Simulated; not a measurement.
# What PBE and CCSD(T) cost for BGeNH5

BGeNH5 has 8 atoms, and is taken here with a charge of +1 and with spin multiplicity 1. A run at the CCSD(T)/def2-TZVPP level (180 basis functions) needed 90 s, on 2 threads of an Arm Neoverse N1. Every run below took under five minutes.

Neighbour distances include: Ge–N 1.76 Å, B–N 1.45 Å, Ge–H 1.52 Å, N–H 1.01 Å. Single points, computed with an electronic-structure code. Settings: def2-TZVPP (180 functions). Hardware for each run: 2 threads of an Arm Neoverse N1.

| Method | Energy (hartree) | Correlation energy (hartree) | HOMO–LUMO gap (eV) | Wall time | Notes |
| --- | --- | --- | --- | --- | --- |
| PBE-D4 | −2158.93674 | – | – | 3.4 s |  |
| r²SCAN-D4 | −2159.30550 | – | – | 8.0 s |  |
| B3LYP-D4 | −2159.43217 | – | – | 5.0 s |  |
| PBE0-D4 | −2159.00359 | – | 5.66 | 5.0 s |  |
| ωB97M-V | −2159.20803 | – | – | 16 s |  |
| CCSD(T) | −2157.79376 | −0.58806 | – | 90 s | 11 frozen orbitals |

With matching settings and hardware, r²SCAN-D4 took about 2.4 times as long as PBE-D4, ωB97M-V about 4.5 times and CCSD(T) about 26 times.

The CCSD(T) run was launched with `dft run in.yaml --threads 2 --pin off --events-out ev --progress --plain --max-ram 4352MiB`.

Each time is the wall time of a single run on a shared host, where other jobs can slow it. The program was a development build of December 2026, and later builds may differ in speed. Unless noted, its times include a search for a lower state from other starts. Results belong to these settings; their convergence is not shown here.
